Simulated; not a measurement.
The cost of calculations on Si3H7F

Si3H7F has 11 atoms, and is taken here as neutral and with spin multiplicity 1. A run at the CCSD(T)/def2-TZVPP level (255 basis functions) took 2.1 min, on 4 threads of an Intel Xeon at 2.5 GHz. Every run below took under five minutes.

Neighbour distances: Si–Si 2.36 to 2.54 Å, Si–F 1.80 to 1.90 Å, Si–H 1.48 to 1.50 Å. The geometry comes from a search for a transition state. Single points, run with an electronic-structure code. Each run used 4 threads of an Intel Xeon at 2.5 GHz.

Method     Basis                       Energy (hartree)  Correlation energy (hartree)  HOMO–LUMO gap (eV)  Wall time  Notes
LDA        def2-TZVPP (255 functions)  −968.39049        –                             –                   3.3 s
PBE-D4     def2-TZVPP (255 functions)  −972.01865        –                             –                   4.3 s
B97M-V     def2-TZVPP (255 functions)  −972.30926        –                             –                   14 s
r²SCAN-D4  def2-TZVPP (255 functions)  −972.44312        –                             –                   7.5 s
HF         STO-3G (39 functions)       −958.84369        –                             –                   0.25 s
B3LYP-D4   def2-TZVPP (255 functions)  −972.65201        –                             –                   6.0 s
PBE0-D4    def2-TZVPP (255 functions)  −972.10415        –                             4.29                6.5 s
ωB97M-V    def2-TZVPP (255 functions)  −972.45575        –                             –                   13 s
PBE-QIDH   def2-TZVPP (255 functions)  −971.82528        –                             –                   10 s       16 frozen orbitals
MP2        def2-QZVPP (477 functions)  −971.06655        −0.69269                      –                   36 s       16 frozen orbitals
RPA@PBE    def2-TZVPP (255 functions)  −971.43043        −1.15925                      –                   7.5 s      16 frozen orbitals
CCSD(T)    def2-TZVPP (255 functions)  −971.06708        −0.72545                      –                   2.1 min    16 frozen orbitals

At the same numerical settings on the same kind of machine, PBE-QIDH/def2-TZVPP took about 2.4 times as long as PBE-D4/def2-TZVPP, RPA@PBE/def2-TZVPP about 1.8 times and CCSD(T)/def2-TZVPP about 30 times. No ratio to PBE-D4/def2-TZVPP is drawn for MP2/def2-QZVPP, since the runs differ in settings.

The CCSD(T)/def2-TZVPP run was launched with:
    dft run in.yaml --threads 4 --pin off --events-out ev --progress --plain --max-ram 9574MiB

Times are wall-clock times, each measured once on a shared host, where other jobs can slow it. The program was a development build of December 2026, and later builds may differ in speed. Unless noted, its times include a search for a lower state from other starts. Results belong to these settings; their convergence is not shown here.
